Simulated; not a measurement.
# What PBE and PBE0 cost for C3H13N3Si

C3H13N3Si has 20 atoms, and is taken here as neutral and with spin multiplicity 3, which need not be its ground state. A run at the PBE0-D4/def2-TZVP level (301 basis functions) took 27 s, on 4 threads of an Intel Xeon at 2.7 GHz. Every run below took under a minute.

Neighbour distances include: Si–N 1.73 Å, C–N 1.45 Å, Si–H 1.50 Å, N–H 1.02 Å. Single points, computed with an electronic-structure code. Settings: def2-TZVP (301 functions); unrestricted; no search from other starts. Each one ran with 4 threads of an Intel Xeon at 2.7 GHz.

| Method | Energy (hartree) | Wall time | Notes |
| --- | --- | --- | --- |
| PBE-D4 | −575.37742 | 16 s | started from an earlier run |
| r²SCAN-D4 | −575.68557 | 35 s | started from an earlier run |
| PBE0-D4 | −575.41885 | 27 s |  |

No ratio to PBE-D4 is drawn for r²SCAN-D4 or PBE0-D4, because of different settings or a start from an earlier run.

The PBE0-D4 run was launched with `dft run in.yaml --threads 4 --pin off --events-out ev --progress --plain --max-ram 4787MiB`.

Each time is the wall time of a single run on a host shared with other jobs, which makes it rough. The program was a development build of December 2026, and later builds may differ in speed. Results belong to these settings; their convergence is not shown here.
